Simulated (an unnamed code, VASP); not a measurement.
# Timings for Zn12F24: HSE06 and more

The system is a slab of composition Zn12F24. A run at the HSE06 level (36 atoms, 4×2×1 k mesh) needed 34 s in the unnamed code, on one NVIDIA H100 GPU and 4 threads of an AMD EPYC 7R13 (Zen 3).

Cell: 36 atoms, edges of 3.129, 6.671 and 32.295 Å, angles of 90°. Single points with forces, populations and analysis of states, computed with the unnamed code. Settings: a 4×2×1 k mesh; no spin polarisation. Hardware for each run: one NVIDIA H100 GPU and 4 threads of an AMD EPYC 7R13 (Zen 3).
- r²SCAN (plane waves to 500 eV with PAW): 4.9 s; gap 3.73 eV, largest force 0.064 eV/Å
- HSE06 (plane waves to 420 eV with PAW): 34 s; gap 5.48 eV, largest force 0.118 eV/Å

No cost ratio is given, since the runs differ in settings.

The cell is the same as above. Single point with forces, stress and fields on a grid, computed with VASP 6.6.1. Settings: plane waves to 520 eV with PAW (F, Zn); a 6×3×1 k mesh; no spin polarisation. PBEsol result: gap 2.92 eV, largest force 0.097 eV/Å.

The HSE06 run was launched with `dft run in.yaml --threads 4 --pin off --max-ram 42750MiB --runs-dir r --events-out ev --progress --plain --backend cuda --devices 0, --max-vram 37GiB`.

Times are wall-clock times, each measured once on a shared host, where other jobs can slow it. Other jobs may have used the GPU too. The times of the unnamed code are those of a development build of December 2026. Gaps lie between the cell's highest filled and lowest empty level on the k mesh. Results belong to these settings; their convergence is not shown here.
